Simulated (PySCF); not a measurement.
# CH9GaOSi2 at 2 levels of theory: results, times and hardware

CH9GaOSi2 (SMILES [SiH3]C[SiH2][O+][GaH2]) has 14 atoms, and is taken here with a charge of +1 and with spin multiplicity 2. A run at the PBE0-D3(BJ)/def2-TZVP level (238 basis functions) needed 57 s in PySCF, on 1 thread of an Arm Neoverse N1. Every run below took under a minute.

Neighbour distances include: Ga–O 1.81 Å, Si–O 1.60 Å, Si–C 1.92 to 1.99 Å, Ga–H 1.54 to 1.55 Å. Single points, run with PySCF 2.14.0 (with in-house routines). Settings: unrestricted; density fitting. Each run used 1 thread of an Arm Neoverse N1.
- B3LYP-D3(BJ) (cc-pVDZ, 136 functions): 28 s; energy −2622.36968 hartree
- PBE0-D3(BJ) (def2-TZVP, 238 functions): 57 s; energy −2621.74397 hartree

No ratio is drawn from the two times, since the runs differ in settings.

Times are wall-clock times, each measured once on a host shared with other jobs, which makes it rough. The results hold for the settings shown, and need not be converged.
